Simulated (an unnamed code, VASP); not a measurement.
Timings for Si48H17F: PBE, HSE06 and more

The system is a slab of composition Si48H17F. A run at the HSE06-D3(BJ) level (66 atoms, 1×1×1 k mesh) finished in 28 s in the unnamed code, on 8 threads of an AMD EPYC 9R45 (Zen 5).

Cell: 66 atoms, edges of 10.862, 10.862 and 23.428 Å, angles of 90°. Single points, computed with the unnamed code. Settings: a 1×1×1 k mesh; no spin polarisation.

Method        Basis        Gap (eV)  Largest force (eV/Å)  Wall time  Hardware                                            Notes
PBE           PAW, 420 eV  0.47      0.358                 2.5 s      8 threads, AMD EPYC 9R45 (Zen 5)                    also forces
RPBE          PAW, 420 eV  0.47      0.432                 2.5 s      8 threads, AMD EPYC 9R45 (Zen 5)                    also forces
r²SCAN        PAW, 500 eV  0.53      0.551                 14 s       8 threads, AMD EPYC 9R45 (Zen 5)                    also forces
HSE06-D3(BJ)  PAW, 420 eV  0.80      –                     28 s       8 threads, AMD EPYC 9R45 (Zen 5)
HSE06-D3(BJ)  PAW, 420 eV  0.80      –                     24 s       1 × NVIDIA H100 + 4 threads, AMD EPYC 7R13 (Zen 3)

No ratio to PBE is drawn for r²SCAN, HSE06-D3(BJ) (CPU) or HSE06-D3(BJ) (GPU), since the runs differ in hardware or settings. The gap is 0.33 eV wider with HSE06-D3(BJ) (CPU) than with PBE. At one k point in this cell, the results of HSE06-D3(BJ) (CPU) and HSE06-D3(BJ) (GPU) may be off.

The cell is the same as above. Single points with forces and stress, run with VASP 6.6.1. Settings: a 1×1×1 k mesh; no spin polarisation.

Method        Basis                   Gap (eV)  Largest force (eV/Å)  Hardware                                              Notes
PBE           PAW (F, H, Si), 520 eV  –         0.364                 1 MPI rank, Intel Xeon
r²SCAN        PAW (F, H, Si), 580 eV  –         0.507                 1 MPI rank, AMD EPYC (Zen 5)
HSE06-D3(BJ)  PAW (F, H, Si), 520 eV  0.81      0.531                 1 × NVIDIA H100 + 4 MPI ranks, AMD EPYC 7R13 (Zen 3)  PRECFOCK = Fast

The HSE06-D3(BJ) (unnamed code, CPU) run was launched with:
    dft run input.yaml --threads 8 --pin off --max-ram 20480MiB --backend cpu --events-out ev --progress --plain --runs-dir out

Each time is the wall time of a single run on a host shared with other jobs, which makes it rough. Other jobs may have used the GPU too. The unnamed code was a development build of December 2026, and later builds may differ in speed. Gaps lie between the cell's highest filled and lowest empty level on the k mesh. The results hold for the settings shown, and need not be converged.
